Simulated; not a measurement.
# BN2H6OF at 4 levels of theory: results, times and hardware

BN2H6OF (SMILES N[NH2+][BH-](O)F) has 11 atoms, and is taken here as neutral and with spin multiplicity 1. A run at the CCSD(T)/def2-SVP level (100 basis functions) took 9.9 s, on 2 threads of an Arm Neoverse V2. Every run below took under a minute.

Neighbour distances include: B–F 1.39 Å, N–N 1.43 Å, B–O 1.42 Å, B–N 1.67 Å. Single points, run with an electronic-structure code. Hardware for each run: 2 threads of an Arm Neoverse V2.
- PBE0 (def2-TZVPD, 245 functions; also forces): 7.2 s; energy −312.91250 hartree, HOMO–LUMO gap 7.44 eV, dipole 3.21 D
- MP2 (def2-TZVPP, 239 functions; 5 frozen orbitals): 4.8 s; energy −312.63847 hartree, correlation energy −1.04573 hartree
- CCSD(T) (def2-SVP, 100 functions; 5 frozen orbitals): 9.9 s; energy −312.09250 hartree, correlation energy −0.87767 hartree

No ratio to PBE0/def2-TZVPD is drawn for MP2/def2-TZVPP or CCSD(T)/def2-SVP, since the runs differ in settings.

Another geometry was used too. Neighbour distances include: B–F 1.38 Å, N–N 1.44 Å, B–O 1.39 Å, B–N 1.80 Å. Single point, run with an electronic-structure code. Settings: def2-SVP (100 functions); no search from other starts. r²SCAN-D4 took 1.6 s on 2 threads of an Arm Neoverse V2. Result: energy −312.71200 hartree.

The CCSD(T)/def2-SVP run was launched with `dft run input.yaml --threads 2 --pin off --max-ram 4350MiB --events-out events.jsonl --progress --plain --runs-dir runs`.

Times are wall-clock times, each measured once on a host shared with other jobs, which makes it rough. The program was a development build of December 2026, and later builds may differ in speed. Unless noted, its times include a search for a lower state from other starts. Results belong to these settings; their convergence is not shown here.
